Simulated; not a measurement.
# The cost of calculations on ZrS4

ZrS4 has 5 atoms, and is taken here as neutral and with spin multiplicity 1. A run at the CCSD(T)/def2-TZVPP level (224 basis functions) needed 96 s, on 4 threads of an Arm Neoverse V2, building on an earlier run.

Neighbour distances: Zr–S 2.42 Å, S–S 2.16 Å. Single points, computed with an electronic-structure code. Each run used 4 threads of an Arm Neoverse V2.

| Method | Basis | Energy (hartree) | Correlation energy (hartree) | HOMO–LUMO gap (eV) | Wall time | Notes |
| --- | --- | --- | --- | --- | --- | --- |
| LDA | def2-TZVP (188 functions) | −1634.47183 | – | 1.27 | 1.0 s | no search from other starts; core potential; started from an earlier run |
| PBE-D4 | def2-TZVP (188 functions) | −1639.38150 | – | 1.47 | 1.7 s | no search from other starts; core potential; started from an earlier run |
| r²SCAN-D4 | def2-TZVP (188 functions) | −1639.94722 | – | 1.86 | 4.3 s | no search from other starts; core potential; started from an earlier run |
| HF | STO-3G (63 functions) | −5076.16975 | – | 8.95 | 0.30 s | no search from other starts |
| HSE06-D3(BJ) | STO-3G (63 functions) | −5079.46610 | – | – | 1.1 s | also forces |
| PBE0-D4 | def2-TZVP (188 functions) | −1639.46736 | – | 3.23 | 3.5 s | no search from other starts; core potential; started from an earlier run |
| B2PLYP | def2-TZVP (188 functions) | −1639.42128 | – | – | 4.2 s | 20 frozen orbitals; no search from other starts; core potential; started from an earlier run |
| MP2 | def2-TZVP (188 functions) | −1637.81643 | −0.97745 | – | 1.8 s | 20 frozen orbitals; no search from other starts; core potential; started from an earlier run |
| RPA@PBE | def2-TZVP (188 functions) | −1638.29498 | −1.53960 | – | 3.4 s | 20 frozen orbitals; no search from other starts; core potential; started from an earlier run |
| CCSD(T) | def2-TZVPP (224 functions) | −1637.96697 | −1.12322 | – | 96 s | 20 frozen orbitals; no search from other starts; core potential; started from an earlier run |

No ratio to PBE-D4/def2-TZVP is drawn for the higher levels, because of different settings or a start from an earlier run.

The CCSD(T)/def2-TZVPP run was launched with `dft run in.yaml --threads 4 --pin off --events-out ev --progress --plain --max-ram 4787MiB`.

Each time is the wall time of a single run on a host shared with other jobs, which makes it rough. The times of the program are those of a development build of December 2026. Unless noted, its times include a search for a lower state from other starts. Results belong to these settings; their convergence is not shown here.
